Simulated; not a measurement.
# CH4GeOSi at 11 levels of theory: results, times and hardware

CH4GeOSi has 8 atoms, and is taken here as neutral and with spin multiplicity 1. A run at the CCSD(T)/def2-TZVPP level (208 basis functions) took 2.1 min, on 2 threads of an Arm Neoverse V2. Every run below took under five minutes.

Neighbour distances include: Ge–Si 2.36 Å, Si–C 2.01 Å, C–O 1.13 Å, Ge–H 1.60 to 1.71 Å. Single points, computed with an electronic-structure code. Each run used 2 threads of an Arm Neoverse V2.

| Method | Basis | Energy (hartree) | Correlation energy (hartree) | HOMO–LUMO gap (eV) | Dipole (D) | Wall time | Notes |
| --- | --- | --- | --- | --- | --- | --- | --- |
| LDA | def2-TZVPP (208 functions) | −2476.98879 | – | 2.52 | – | 1.4 s |  |
| revPBE-D4 | def2-TZVPP (208 functions) | −2481.99083 | – | 2.63 | – | 2.5 s |  |
| B97M-V | def2-TZVPP (208 functions) | −2481.73483 | – | 2.98 | – | 12 s |  |
| r²SCAN-D4 | def2-TZVPP (208 functions) | −2482.12353 | – | 2.92 | 2.51 | 6.0 s | also forces |
| HSE06-D4 | def2-TZVPP (208 functions) | −2481.69466 | – | 3.61 | – | 4.2 s |  |
| LC-ωPBE | def2-TZVPP (208 functions) | −2481.75592 | – | 8.67 | – | 3.3 s |  |
| PBE0-D4 | def2-TZVPP (208 functions) | −2481.70622 | – | 4.35 | – | 4.0 s |  |
| PBE-QIDH | def2-TZVPP (208 functions) | −2481.26033 | – | – | – | 7.5 s | 16 frozen orbitals |
| MP2 | def2-QZVPP (393 functions) | −2480.44630 | −1.05679 | – | – | 25 s | 16 frozen orbitals |
| RPA@PBE | def2-TZVPP (208 functions) | −2480.49478 | −1.23479 | – | – | 6.0 s | 16 frozen orbitals |
| CCSD(T) | def2-TZVPP (208 functions) | −2480.15184 | −0.81793 | – | – | 2.1 min | 16 frozen orbitals |

On like hardware and at like settings, PBE-QIDH/def2-TZVPP took about 5.2 times as long as LDA/def2-TZVPP, RPA@PBE/def2-TZVPP about 4.1 times and CCSD(T)/def2-TZVPP about 88 times. No ratio to LDA/def2-TZVPP is drawn for r²SCAN-D4/def2-TZVPP or MP2/def2-QZVPP, since the runs differ in settings.

The CCSD(T)/def2-TZVPP run was launched with `dft run in.yaml --threads 2 --pin off --events-out ev --progress --plain --max-ram 4352MiB`.

Each time is the wall time of a single run on a shared host, where other jobs can slow it. The program was a development build of December 2026, and later builds may differ in speed. Unless noted, its times include a search for a lower state from other starts. The results hold for the settings shown, and need not be converged.
